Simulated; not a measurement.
Timings for C2H3FN2: BLYP, CCSD(T) and more

C2H3FN2 has 8 atoms, and is taken here as neutral and with spin multiplicity 1. A run at the CCSD(T)/def2-TZVPP level (197 basis functions) took 75 s, on 2 threads of an Arm Neoverse V2. Every run below took under five minutes.

Neighbour distances include: C–F 1.30 Å, C–N 1.27 to 1.49 Å, C–C 1.85 Å, N–H 1.01 Å. Single points, run with an electronic-structure code. Each run used 2 threads of an Arm Neoverse V2.

Method     Basis                       Energy (hartree)  Correlation energy (hartree)  HOMO–LUMO gap (eV)  Dipole (D)  Wall time  Notes
BLYP-D4    def2-TZVPP (197 functions)  −287.37092        –                             5.81                –           1.8 s
revPBE-D4  def2-TZVPP (197 functions)  −287.36343        –                             5.87                –           1.7 s
B97M-V     def2-TZVPP (197 functions)  −287.37416        –                             6.58                –           8.5 s
r²SCAN-D4  def2-TZVPP (197 functions)  −287.28196        –                             6.39                3.16        4.1 s      also forces
HSE06-D4   def2-TZVPP (197 functions)  −287.10804        –                             7.56                –           2.6 s
LC-ωPBE    def2-TZVPP (197 functions)  −287.25044        –                             13.40               –           2.0 s
PBE0-D4    def2-TZVPP (197 functions)  −287.12175        –                             8.36                –           2.4 s
PBE-QIDH   def2-TZVPP (197 functions)  −287.07268        –                             –                   –           4.4 s      5 frozen orbitals
MP2        def2-QZVPP (375 functions)  −286.92677        −1.03744                      –                   –           15 s       5 frozen orbitals
RPA@PBE    def2-TZVPP (197 functions)  −287.30638        −1.48625                      –                   –           4.7 s      5 frozen orbitals
CCSD(T)    def2-TZVPP (197 functions)  −286.89663        −1.02004                      –                   –           75 s       5 frozen orbitals

On like hardware and at like settings, PBE-QIDH/def2-TZVPP took about 2.5 times as long as BLYP-D4/def2-TZVPP, RPA@PBE/def2-TZVPP about 2.7 times and CCSD(T)/def2-TZVPP about 43 times. No ratio to BLYP-D4/def2-TZVPP is drawn for r²SCAN-D4/def2-TZVPP or MP2/def2-QZVPP, since the runs differ in settings.

The CCSD(T)/def2-TZVPP run was launched with:
    dft run in.yaml --threads 2 --pin off --events-out ev --progress --plain --max-ram 4352MiB

Each time is the wall time of a single run on a host shared with other jobs, which makes it rough. The times of the program are those of a development build of December 2026. Unless noted, its times include a search for a lower state from other starts. Results belong to these settings; their convergence is not shown here.
